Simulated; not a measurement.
# What PBE and CCSD(T) cost for SnSiH4F

SnSiH4F has 7 atoms, and is taken here with a charge of +1 and with spin multiplicity 1. A run at the CCSD(T)/def2-TZVPP level (179 basis functions) finished in 82 s, on 2 threads of an Intel Xeon at 2.5 GHz. Every run below took under five minutes.

Neighbour distances: Sn–Si 2.52 Å, Sn–H 2.06 Å, Si–H 1.48 to 1.69 Å, F–H 0.93 Å. No bond of normal length joins HF and SnSiH3, which come within 2.37 Å. Single points, computed with an electronic-structure code. Settings: def2-TZVPP (179 functions); core potential. Hardware for each run: 2 threads of an Intel Xeon at 2.5 GHz.
- PBE-D4: 3.4 s; energy −605.56179 hartree
- r²SCAN-D4: 6.5 s; energy −605.81327 hartree
- B3LYP-D4: 4.9 s; energy −605.91459 hartree
- PBE0-D4: 5.5 s; energy −605.59490 hartree, HOMO–LUMO gap 3.36 eV
- ωB97M-V: 15 s; energy −605.69820 hartree
- CCSD(T) (10 frozen orbitals): 82 s; energy −604.56242 hartree, correlation energy −0.72783 hartree

At the same numerical settings on the same kind of machine, r²SCAN-D4 took about 1.9 times as long as PBE-D4, ωB97M-V about 4.5 times and CCSD(T) about 24 times.

The CCSD(T) run was launched with `dft run in.yaml --threads 2 --pin off --events-out ev --progress --plain --max-ram 4352MiB`.

Times are wall-clock times, each measured once on a host shared with other jobs, which makes it rough. The program was a development build of December 2026, and later builds may differ in speed. Unless noted, its times include a search for a lower state from other starts. The results hold for the settings shown, and need not be converged.
